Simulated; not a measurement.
AlPH2: results and run times by method

AlPH2 has 4 atoms, and is taken here with a charge of +1 and with spin multiplicity 2. A run at the CCSD(T)/def2-QZVPP level (200 basis functions) needed 6.5 s, on one NVIDIA H100 GPU and 2 threads of an AMD EPYC 7R13 (Zen 3). Every run below took under a minute.

Neighbour distances: Al–P 2.13 Å, P–H 1.45 Å, Al–H 1.58 Å. Single points, computed with an electronic-structure code.

Method    Basis                       Energy (hartree)  Correlation energy (hartree)  Wall time  Hardware                                            Notes
PBE       6-31G (30 functions)        −584.26342        –                             0.73 s     1 thread, AMD EPYC 7R13 (Zen 3)                     unrestricted
B97M-V    6-31G (30 functions)        −584.42232        –                             2.4 s      1 thread, AMD EPYC 7R13 (Zen 3)                     unrestricted
r²SCAN    6-31G (30 functions)        −584.50318        –                             1.4 s      1 thread, AMD EPYC 7R13 (Zen 3)                     unrestricted
HF        6-31G (30 functions)        −583.42392        –                             0.27 s     1 thread, AMD EPYC 7R13 (Zen 3)                     unrestricted
B3LYP     6-31G (30 functions)        −584.60139        –                             0.88 s     1 thread, AMD EPYC 7R13 (Zen 3)                     unrestricted
PBE0      6-31G (30 functions)        −584.31338        –                             0.88 s     1 thread, AMD EPYC 7R13 (Zen 3)                     unrestricted
ωB97M-V   6-31G (30 functions)        −584.51790        –                             3.7 s      1 thread, AMD EPYC 7R13 (Zen 3)                     unrestricted
B2PLYP    6-31G (30 functions)        −584.27755        –                             0.88 s     1 thread, AMD EPYC 7R13 (Zen 3)                     10 frozen orbitals; unrestricted
RPA@PBE   6-31G (30 functions)        −583.57350        −0.16580                      0.86 s     1 thread, AMD EPYC 7R13 (Zen 3)                     10 frozen orbitals; unrestricted
CCSD(T)   6-31G (30 functions)        −583.51996        −0.09604                      0.69 s     1 thread, AMD EPYC 7R13 (Zen 3)                     10 frozen orbitals; unrestricted
CCSD(T)   def2-QZVPP (200 functions)  −583.79123        −0.23354                      6.5 s      1 × NVIDIA H100 + 2 threads, AMD EPYC 7R13 (Zen 3)  10 frozen orbitals; unrestricted
CCSDT(Q)  6-31G (30 functions)        −583.52084        −0.09692                      2.8 s      1 thread, AMD EPYC 7R13 (Zen 3)                     10 frozen orbitals; unrestricted
CCSDTQ    6-31G (30 functions)        −583.52085        −0.09693                      15 s       1 × NVIDIA H100 + 2 threads, AMD EPYC 7R13 (Zen 3)  10 frozen orbitals; unrestricted
full CI   6-31G (30 functions)        −583.52085        –                             14 s       1 × NVIDIA H100 + 2 threads, AMD EPYC 7R13 (Zen 3)  10 frozen orbitals; restricted open-shell

No ratio to PBE/6-31G is drawn for the higher levels, because of different hardware or settings or searches for a lower state. CCSDTQ/6-31G lies 0.89 millihartree below CCSD(T)/6-31G.

The CCSD(T)/def2-QZVPP run was launched with:
    dft run in.yaml --threads 2 --pin off --events-out ev --progress --plain --max-ram 24576MiB --backend cuda --devices 0, --max-vram 18GiB

Times are wall-clock times, each measured once on a host shared with other jobs, which makes it rough. Other jobs may have used the GPU too. The times of the program are those of a development build of December 2026. Unless noted, its times include a search for a lower state from other starts. Results belong to these settings; their convergence is not shown here.
